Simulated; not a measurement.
# C22H14S: results and run times by method

C22H14S (SMILES Sc1ccc(C#Cc2ccc(C#Cc3ccccc3)cc2)cc1) has 37 atoms, and is taken here as neutral and with spin multiplicity 3, which need not be its ground state. A run at the PBE0-D4/def2-TZVP level (803 basis functions) finished in 23 s, on one NVIDIA H100 GPU and 2 threads of an AMD EPYC 7R13 (Zen 3). Every run below took under a minute.

Neighbour distances: C–S 1.77 Å, C–C 1.22 to 1.43 Å, S–H 1.35 Å, C–H 1.09 Å. Single points, run with an electronic-structure code. Settings: def2-TZVP (803 functions); unrestricted; no search from other starts; density fitting. Hardware for each run: one NVIDIA H100 GPU and 2 threads of an AMD EPYC 7R13 (Zen 3).

| Method | Energy (hartree) | Wall time | Notes |
| --- | --- | --- | --- |
| PBE-D4 | −1243.85746 | 11 s | started from an earlier run |
| PBE0-D4 | −1243.93904 | 23 s |  |

No cost ratio is given, since the runs differ in settings.

The PBE0-D4 run was launched with `dft run in.yaml --threads 2 --pin off --events-out ev --progress --plain --max-ram 32768MiB --backend cuda --devices 0, --max-vram 18GiB`.

Times are wall-clock times, each measured once on a host shared with other jobs, which makes it rough. Other jobs may have used the GPU too. The times of the program are those of a development build of December 2026. Results belong to these settings; their convergence is not shown here.
